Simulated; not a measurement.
# Timings for MgSiNH2Br: r²SCAN and PBE0

MgSiNH2Br (SMILES [Br][Mg-]1[NH+]=[SiH]1) has 6 atoms, and is taken here as neutral and with spin multiplicity 3, which need not be its ground state. A run at the PBE0/def2-TZVPD level (190 basis functions) finished in 26 s, on 2 threads of an Intel Xeon at 2.5 GHz (Skylake/Cascade Lake).

Neighbour distances include: Mg–Br 2.35 Å, Mg–Si 2.66 Å, Si–N 1.69 Å, Mg–N 1.96 Å. Single point, run with an electronic-structure code. Settings: def2-TZVPD (190 functions); unrestricted. PBE0 took 26 s on 2 threads of an Intel Xeon at 2.5 GHz (Skylake/Cascade Lake). Result: energy −3119.12106 hartree.

Another geometry was used too. Neighbour distances include: Mg–Br 2.37 Å, Mg–Si 2.48 Å, Si–N 1.66 Å, Mg–N 2.07 Å. Single point, run with an electronic-structure code. Settings: def2-SVP (92 functions); unrestricted; no search from other starts. r²SCAN-D4 took 7.5 s on 2 threads of an Intel Xeon at 2.5 GHz (Skylake/Cascade Lake). Result: energy −3119.05872 hartree.

The PBE0/def2-TZVPD run was launched with `dft run input.yaml --threads 2 --pin off --max-ram 4350MiB --events-out events.jsonl --progress --plain --runs-dir runs`.

Times are wall-clock times, each measured once on a shared host, where other jobs can slow it. The program was a development build of December 2026, and later builds may differ in speed. Unless noted, its times include a search for a lower state from other starts. The results hold for the settings shown, and need not be converged.
